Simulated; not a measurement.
# What PBE and PBE0 cost for Sn3F5

Sn3F5 has 8 atoms, and is taken here with a charge of +1 and with spin multiplicity 1. A run at the PBE0-D4/def2-TZVP level (305 basis functions) needed 6.5 s, on 4 threads of an Intel Xeon Platinum 8375C (Ice Lake), building on an earlier run.

Neighbour distances: Sn–F 2.09 to 2.22 Å. Single points, computed with an electronic-structure code. Settings: def2-TZVP (305 functions); no search from other starts; core potential; started from an earlier run. Each run used 4 threads of an Intel Xeon Platinum 8375C (Ice Lake).
- PBE-D4: 3.1 s; energy −1142.01106 hartree, HOMO–LUMO gap 4.79 eV
- PBE0-D4: 6.5 s; energy −1142.00601 hartree, HOMO–LUMO gap 6.66 eV

No cost ratio is given, because of a start from an earlier run.

The PBE0-D4 run was launched with `dft run in.yaml --threads 4 --pin off --events-out ev --progress --plain --max-ram 6963MiB`.

Each time is the wall time of a single run on a host shared with other jobs, which makes it rough. The program was a development build of December 2026, and later builds may differ in speed. The results hold for the settings shown, and need not be converged.
